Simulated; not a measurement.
# What revPBE and r²SCAN cost for SBr3

The system is a crystal of composition SBr3. A relaxation of cell and atoms at the r²SCAN level (4 atoms, 10×10×10 k mesh) took 99 s, on 2 threads of an Arm Neoverse V2. Every run below took under five minutes.

Starting cell: 4 atoms, space group I4/mmm, edges of 8.572 Å, angles of 153.8°, 153.8° and 37.4°, 30.61 Å³ per atom. Relaxations of cell and atoms, run with an electronic-structure code. Settings: a 10×10×10 k mesh; no spin polarisation.

| Method | Basis | Relaxed volume (Å³/atom) | Gap (eV) | Wall time | Hardware |
| --- | --- | --- | --- | --- | --- |
| revPBE-D3(BJ) | PAW, 420 eV | 25.28 | none | 9.0 s | 2 threads, AMD EPYC 9R45 (Zen 5) |
| r²SCAN | PAW, 500 eV | 27.39 | none | 99 s | 2 threads, Arm Neoverse V2 |

No ratio is drawn from the two times, since the runs differ in hardware and settings.

The r²SCAN run was launched with `dft run input.yaml --threads 2 --pin off --max-ram 5632MiB --backend cpu --events-out ev --progress --plain --runs-dir out`.

Each time is the wall time of a single run on a shared host, where other jobs can slow it. The program was a development build of December 2026, and later builds may differ in speed. The results hold for the settings shown, and need not be converged.
